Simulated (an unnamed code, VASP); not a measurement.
# CuGaTe2 at 2 levels of theory: results, times and hardware

The system is a crystal of composition CuGaTe2. A run at the PBE0 level (8 atoms, 2×2×2 k mesh) needed 25 min in VASP, with 1 MPI rank on an AMD EPYC 9R14 (Zen 4).

Cell: 8 atoms, space group I-42d, edges of 6.048, 6.048 and 7.375 Å, angles of 65.8°, 65.8° and 90°, 27.47 Å³ per atom. Single point with forces, stress and fields on a grid, computed with VASP 6.6.1. Settings: plane waves to 520 eV with PAW (Cu, Ga_d, Te); a 2×2×2 k mesh; no spin polarisation. PBE0 took 25 min with 1 MPI rank on an AMD EPYC 9R14 (Zen 4). Result: gap 2.14 eV, pressure 0.2 GPa, largest force 0.292 eV/Å.

The time of PBE0 includes a first step with PBE, which took 48 s.

Starting cell: 8 atoms, space group I-42d, edges of 7.369 Å, angles of 131.7°, 131.7° and 70.6°, 27.29 Å³ per atom. Relaxation of cell and atoms, run with the unnamed code. Settings: plane waves to 420 eV with PAW; an 8×8×8 k mesh; no spin polarisation. PBE result: relaxed volume 28.29 Å³/atom, gap 0.17 eV.

Each step of the PBE0 run was launched with `mpirun -np 1 vasp_std > vasp.out`.

Each time is the wall time of a single run on a shared host, where other jobs can slow it. The unnamed code was a development build of December 2026. Gaps are read on the k mesh, which can miss the band edges. Results belong to these settings; their convergence is not shown here.
